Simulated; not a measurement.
How long does CCSD(T) take for HBrF?

HBrF has 3 atoms, and is taken here with a charge of −1 and with spin multiplicity 1. A run at the CCSD(T)/def2-TZVPPD level (114 basis functions) took 4.2 s, on 2 threads of an Arm Neoverse V1. Every run below took under ten seconds.

Neighbour distances: Br–H 1.87 Å, F–H 0.97 Å. Single points, run with an electronic-structure code. Settings: def2-TZVPPD (114 functions). Each one ran with 2 threads of an Arm Neoverse V1.

Method     Energy (hartree)  Correlation energy (hartree)  HOMO–LUMO gap (eV)  Wall time  Notes
PBE-D4     −2674.27950       –                             –                   0.80 s
r²SCAN-D4  −2674.70305       –                             –                   1.8 s
B3LYP-D4   −2674.79716       –                             –                   1.4 s
PBE0-D4    −2674.36717       –                             6.47                1.1 s
ωB97M-V    −2674.58703       –                             –                   3.8 s
CCSD(T)    −2673.16371       −0.59202                      –                   4.2 s      10 frozen orbitals

At the same numerical settings on the same kind of machine, ωB97M-V took about 2.1 times as long as r²SCAN-D4, and CCSD(T) about 2.4 times.

The CCSD(T) run was launched with:
    dft run in.yaml --threads 2 --pin off --events-out ev --progress --plain --max-ram 5222MiB

Times are wall-clock times, each measured once on a shared host, where other jobs can slow it. The times of the program are those of a development build of December 2026. Unless noted, its times include a search for a lower state from other starts. The results hold for the settings shown, and need not be converged.
